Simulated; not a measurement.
# The cost of calculations on GaAs

The system is a periodic cell of composition GaAs. A run at the HSE06 level (96 atoms, 1×1×1 k mesh) needed 2.6 min, on one NVIDIA GB300 GPU and 8 threads of an Arm Neoverse V2. Every run below took under five minutes.

Cell: 96 atoms, space group P6_3mc, edges of 11.967, 13.818 and 13.141 Å, angles of 90°, 22.63 Å³ per atom. Single points with forces, populations and analysis of states, computed with an electronic-structure code. Settings: no spin polarisation. Hardware for each run: one NVIDIA GB300 GPU and 8 threads of an Arm Neoverse V2.

| Method | Basis | k mesh | Gap (eV) | Largest force (eV/Å) | Wall time | Notes |
| --- | --- | --- | --- | --- | --- | --- |
| PBEsol | PAW, 420 eV | 1×1×1 shifted | 1.25 | 0.041 | 10 s | symmetry off; also stress |
| r²SCAN | PAW, 500 eV | 1×1×1 | 1.01 | 0.050 | 9.4 s |  |
| HSE06 | PAW, 420 eV | 1×1×1 | 1.43 | 0.037 | 2.6 min |  |

No ratio to PBEsol is drawn for r²SCAN or HSE06, since the runs differ in settings.

The HSE06 run was launched with `dft run in.yaml --threads 8 --pin off --max-ram 118750MiB --runs-dir r --events-out ev --progress --plain --backend cuda --devices 0,`.

Each time is the wall time of a single run on a host shared with other jobs, which makes it rough. Other jobs may have used the GPU too. The program was a development build of December 2026, and later builds may differ in speed. Gaps are read on the k mesh, which can miss the band edges. Results belong to these settings; their convergence is not shown here.
